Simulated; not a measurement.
# What PBE and CCSD(T) cost for C4H16GeHfO5

C4H16GeHfO5 has 27 atoms, and is taken here as neutral and with spin multiplicity 1. A run at the CCSD(T)/def2-TZVP level (440 basis functions) finished in 62 s, on one NVIDIA H100 GPU and 4 threads of an AMD EPYC 7R13 (Zen 3). Every run below took under five minutes.

Neighbour distances include: Hf–Ge 3.52 Å, Hf–O 1.94 to 2.27 Å, Ge–O 1.86 to 2.30 Å, C–O 1.38 to 1.39 Å. Single points, computed with an electronic-structure code. Settings: core potential. Each run used one NVIDIA H100 GPU and 4 threads of an AMD EPYC 7R13 (Zen 3).

| Method | Basis | Energy (hartree) | Dipole (D) | Wall time | Notes |
| --- | --- | --- | --- | --- | --- |
| LDA | def2-TZVPP | −2656.19095 | 0.32 | 6.8 s | also forces |
| PBE-D4 | def2-TZVPP | −2662.77122 | 0.36 | 7.3 s | also forces |
| B97M-V | def2-TZVPP | −2663.19443 | 0.50 | 10 s | also forces |
| r²SCAN-D4 | def2-TZVPP | −2663.41851 | 0.43 | 7.5 s | also forces |
| B3LYP-D4 | def2-TZVPP | −2663.79653 | 0.49 | 5.8 s | also forces |
| PBE0-D4 | def2-TZVPP | −2662.81552 | 0.52 | 7.5 s | also forces |
| ωB97M-V | def2-TZVPP | −2663.27276 | 0.62 | 11 s | also forces |
| PBE-QIDH | def2-TZVPP | −2662.27318 | – | 9.5 s |  |
| MP2 | def2-TZVPP | −2660.79969 | – | 6.0 s |  |
| CCSD(T) | def2-TZVP (440 functions) | −2660.87029 | – | 62 s |  |

No ratio to PBE-D4/def2-TZVPP is drawn for the higher levels, because of different settings or a GPU on a shared host.

Times are wall-clock times, each measured once on a shared host, where other jobs can slow it. Other jobs may have used the GPU too. The program was a development build of December 2026, and later builds may differ in speed. Unless noted, its times include a search for a lower state from other starts. Results belong to these settings; their convergence is not shown here.
